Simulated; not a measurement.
# How long does CCSD(T) take for BSiH4SeF?

BSiH4SeF has 8 atoms, and is taken here as neutral and with spin multiplicity 1. A run at the CCSD(T)/def2-TZVPP level (208 basis functions) finished in 95 s, on 4 threads of an Arm Neoverse V1. Every run below took under five minutes.

Neighbour distances include: Si–Se 2.40 Å, B–Se 2.25 Å, Si–F 1.60 Å, B–Si 1.93 Å. Single points, run with an electronic-structure code. Hardware for each run: 4 threads of an Arm Neoverse V1.

| Method | Basis | Energy (hartree) | Correlation energy (hartree) | HOMO–LUMO gap (eV) | Dipole (D) | Wall time | Notes |
| --- | --- | --- | --- | --- | --- | --- | --- |
| PBE-D4 | def2-TZVPP (208 functions) | −2817.62180 | – | 4.82 | 1.05 | 2.3 s | also forces |
| r²SCAN-D4 | def2-TZVPP (208 functions) | −2818.17286 | – | 5.31 | 0.99 | 4.4 s | also forces |
| B3LYP-D4 | def2-TZVPP (208 functions) | −2818.33951 | – | 6.31 | 0.96 | 4.0 s | also forces |
| PBE0-D4 | def2-TZVPP (208 functions) | −2817.73322 | – | 6.74 | – | 2.9 s |  |
| ωB97X-V | def2-TZVPP (208 functions) | −2817.95750 | – | 10.92 | – | 7.5 s |  |
| B2PLYP | def2-TZVPP (208 functions) | −2817.68315 | – | – | – | 4.8 s | 16 frozen orbitals |
| MP2 | def2-QZVPP (393 functions) | −2816.51047 | −1.10760 | – | – | 18 s | 16 frozen orbitals |
| CCSD(T) | def2-TZVPP (208 functions) | −2816.16353 | −0.82293 | – | – | 95 s | 16 frozen orbitals |

With matching settings and hardware, r²SCAN-D4/def2-TZVPP took about 2.0 times as long as PBE-D4/def2-TZVPP, and B3LYP-D4/def2-TZVPP about 1.8 times. No ratio to PBE-D4/def2-TZVPP is drawn for the other higher levels, since the runs differ in settings.

The CCSD(T)/def2-TZVPP run was launched with `dft run in.yaml --threads 4 --pin off --events-out ev --progress --plain --max-ram 10444MiB`.

Times are wall-clock times, each measured once on a host shared with other jobs, which makes it rough. The program was a development build of December 2026, and later builds may differ in speed. Unless noted, its times include a search for a lower state from other starts. The results hold for the settings shown, and need not be converged.
